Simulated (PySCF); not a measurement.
# LuOF: results and run times by method

LuOF has 3 atoms, and is taken here as neutral and with spin multiplicity 1. A run at the CAM-B3LYP level (109 basis functions) finished in 4.3 s in PySCF, on 2 threads of an Intel Xeon 6975P-C (Granite Rapids), building on an earlier run. Every run below took under ten seconds.

Neighbour distances: Lu–F 1.95 Å, Lu–O 1.79 Å. Single points with forces, run with PySCF 2.14.0. Settings: Lu def2-SVP with ECP28, O def2-SVP, F def2-SVP (109 functions); density fitting; started from an earlier run. Each run used 2 threads of an Intel Xeon 6975P-C (Granite Rapids).
- M06-L: 5.1 s; energy −1410.55433 hartree, HOMO–LUMO gap 2.56 eV, dipole 7.22 D
- CAM-B3LYP: 4.3 s; energy −1411.09207 hartree, HOMO–LUMO gap 5.73 eV, dipole 7.61 D

No ratio is drawn from the two times, because of a start from an earlier run.

The CAM-B3LYP run was launched with `OMP_NUM_THREADS=2 python run.py`.

Each time is the wall time of a single run on a host shared with other jobs, which makes it rough. The results hold for the settings shown, and need not be converged.
